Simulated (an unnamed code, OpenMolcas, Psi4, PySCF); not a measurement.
CH2AlN: results and run times by method

CH2AlN (SMILES N#[C][AlH2]) has 5 atoms, and is taken here as neutral and with spin multiplicity 1. A run at the CCSD(T)/aug-cc-pVDZ level (91 basis functions) took 9.6 s in the unnamed code, on 1 thread of an Arm Neoverse V2.

Neighbour distances: Al–C 1.94 Å, C–N 1.15 Å, Al–H 1.57 Å. Single points, computed with the unnamed code.

Method    Basis                       Energy (hartree)  Correlation energy (hartree)  HOMO–LUMO gap (eV)  Wall time  Hardware                   Notes
BLYP      aug-cc-pVDZ (91 functions)  −336.45098        –                             4.54                5.1 s      1 thread, Arm Neoverse V2
PBE       aug-cc-pVDZ (91 functions)  −336.21479        –                             4.53                4.8 s      1 thread, Arm Neoverse V2
r²SCAN    aug-cc-pVDZ (91 functions)  −336.38724        –                             5.13                8.1 s      1 thread, Arm Neoverse V2
HF        aug-cc-pVDZ (91 functions)  −335.40501        –                             12.34               2.0 s      1 thread, Arm Neoverse V2
B3LYP     aug-cc-pVDZ (91 functions)  −336.49794        –                             6.19                5.1 s      1 thread, Arm Neoverse V2
HSE06     aug-cc-pVDZ (91 functions)  −336.23049        –                             5.84                5.4 s      1 thread, Arm Neoverse V2
ωB97M-V   aug-cc-pVDZ (91 functions)  −336.42805        –                             10.48               41 s       1 thread, Arm Neoverse V2
B2PLYP    aug-cc-pVDZ (91 functions)  −336.27103        –                             –                   7.5 s      1 thread, Arm Neoverse V2  7 frozen orbitals
MP2       aug-cc-pVDZ (91 functions)  −335.75819        −0.35317                      –                   2.4 s      1 thread, Arm Neoverse V2  7 frozen orbitals
RPA@PBE   aug-cc-pVDZ (91 functions)  −335.95719        −0.57717                      –                   6.9 s      1 thread, Arm Neoverse V2  7 frozen orbitals
CCSD(T)   aug-cc-pVDZ (91 functions)  −335.79528        −0.39027                      –                   9.6 s      1 thread, Arm Neoverse V2  7 frozen orbitals
CCSDT     STO-3G (21 functions)       −331.51279        −0.19704                      –                   0.46 s     1 thread, Arm Neoverse V1  7 frozen orbitals
CCSDT(Q)  STO-3G (21 functions)       −331.51469        −0.19893                      –                   0.52 s     1 thread, Arm Neoverse V1  7 frozen orbitals
CCSDTQ    STO-3G (21 functions)       −331.51474        −0.19898                      –                   7.5 s      1 thread, Arm Neoverse V1  7 frozen orbitals
full CI   STO-3G (21 functions)       −331.51480        –                             –                   82 s       1 thread, Arm Neoverse V1  7 frozen orbitals

With matching settings and hardware, B2PLYP/aug-cc-pVDZ took about 1.6 times as long as PBE/aug-cc-pVDZ, MP2/aug-cc-pVDZ about 0.50 times and RPA@PBE/aug-cc-pVDZ about 1.4 times. A ratio under one can come from fewer iterations or a quieter host. No ratio to PBE/aug-cc-pVDZ is drawn for some of the others, since the runs differ in hardware or settings. MP2/aug-cc-pVDZ gives 90 % of the correlation energy of CCSD(T)/aug-cc-pVDZ.

Another geometry was used too. Neighbour distances: Al–C 1.95 Å, C–N 1.17 Å, Al–H 1.59 Å. Single points, run with PySCF 2.14.0. Each run used 1 thread of an Intel Xeon at 2.5 GHz (Skylake/Cascade Lake).

Method     Basis                   Energy (hartree)  Correlation energy (hartree)  HOMO–LUMO gap (eV)  Notes
MP2        CRENBL (56 functions)   −18.46338         −0.25910                      –                   core potential
G₀W₀@XLYP  6-311G* (71 functions)  –                 –                             10.29               sfX2C; density fitting with def2-universal-jkfit; Cartesian functions

The GW gap is that between quasiparticle levels.

Neighbour distances: Al–C 1.94 Å, C–N 1.15 Å, Al–H 1.57 Å. Single points, run with Psi4 1.11. Settings: aug-cc-pVDZ (91 functions).

Method      Energy (hartree)  Correlation energy (hartree)  HOMO–LUMO gap (eV)  Dipole (D)  Hardware                                                Notes
PBE         −336.21479        –                             4.53                3.34        1 thread, Intel Xeon at 2.5 GHz (Skylake/Cascade Lake)  also forces
r²SCAN      −336.38721        –                             5.13                3.39        1 thread, AMD EPYC 7R43 (Zen 3)                         also forces
HSE06       −336.26462        –                             5.84                3.45        1 thread, Intel Xeon 6975P-C (Granite Rapids)           also forces
DSD-PBEP86  −336.01444        –                             –                   –           1 thread, Intel Xeon at 2.5 GHz (Skylake/Cascade Lake)  7 frozen orbitals; density fitting for correlation
MP2         −335.75819        −0.35317                      –                   –           1 thread, Intel Xeon at 2.5 GHz (Skylake/Cascade Lake)  7 frozen orbitals
MP3         −335.77050        −0.36549                      –                   –           1 thread, Intel Xeon at 2.5 GHz (Skylake/Cascade Lake)  7 frozen orbitals
CCSD(T)     −335.79528        −0.39027                      –                   –           1 thread, Intel Xeon at 2.5 GHz (Skylake/Cascade Lake)  7 frozen orbitals

No ratio to PBE is drawn for the higher levels, since the runs differ in hardware or settings. MP2 gives 90 % of the correlation energy of CCSD(T). A busy host probably lengthened the runs of MP2 and CCSD(T).

The geometry is the same as just above. Single points, computed with OpenMolcas 26.06. Settings: aug-cc-pVDZ (91 functions). Each run used 1 thread of an Intel Xeon 6975P-C (Granite Rapids).

Method   Energy (hartree)  Correlation energy (hartree)  HOMO–LUMO gap (eV)  Dipole (D)  Notes
PBE      −336.21479        –                             4.53                3.34        also forces
r²SCAN   −336.38724        –                             5.13                3.39        also forces
HF       −335.40501        –                             12.34               3.66        also forces
B3LYP    −336.49794        –                             6.19                3.46        also forces
B2PLYP   −336.27103        –                             –                   –           7 frozen orbitals
MP2      −335.75819        −0.35317                      –                   –           7 frozen orbitals
CCSD(T)  −335.79528        −0.39027                      –                   –           7 frozen orbitals

MP2 gives 90 % of the correlation energy of CCSD(T).

The CCSD(T)/aug-cc-pVDZ (unnamed code) run was launched with:
    dft run in.yaml --threads 1 --pin off --max-ram 3480MiB --events-out events.jsonl --progress --plain --runs-dir runs

Times are wall-clock times, each measured once on a shared host, where other jobs can slow it. The times of the unnamed code are those of a development build of December 2026. Unless noted, its times include a search for a lower state from other starts. The results hold for the settings shown, and need not be converged.
